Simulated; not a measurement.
CH4BISi: results and run times by method

CH4BISi (SMILES C=B[SiH2]I) has 8 atoms, and is taken here as neutral and with spin multiplicity 1. A run at the r²SCAN-D4/def2-SVP level (92 basis functions) finished in 4.5 s, on 1 thread of an Intel Xeon at 2.5 GHz (Skylake/Cascade Lake). Every run below took under ten seconds.

Neighbour distances include: Si–I 2.51 Å, B–Si 1.92 Å, B–C 1.38 Å, Si–H 1.47 Å. Single points, computed with an electronic-structure code. Hardware for each run: 1 thread of an Intel Xeon at 2.5 GHz (Skylake/Cascade Lake).

Method     Basis                    Energy (hartree)  Wall time  Notes
r²SCAN-D4  def2-SVP (92 functions)  −652.42435        4.5 s      no search from other starts; core potential
HF         STO-3G (50 functions)    −7200.35548       1.6 s

No ratio is drawn from the two times, since the runs differ in settings.

The r²SCAN-D4/def2-SVP run was launched with:
    dft run input.yaml --threads 1 --pin off --max-ram 2610MiB --events-out events.jsonl --progress --plain --runs-dir runs

Times are wall-clock times, each measured once on a shared host, where other jobs can slow it. The times of the program are those of a development build of December 2026. Unless noted, its times include a search for a lower state from other starts. Results belong to these settings; their convergence is not shown here.
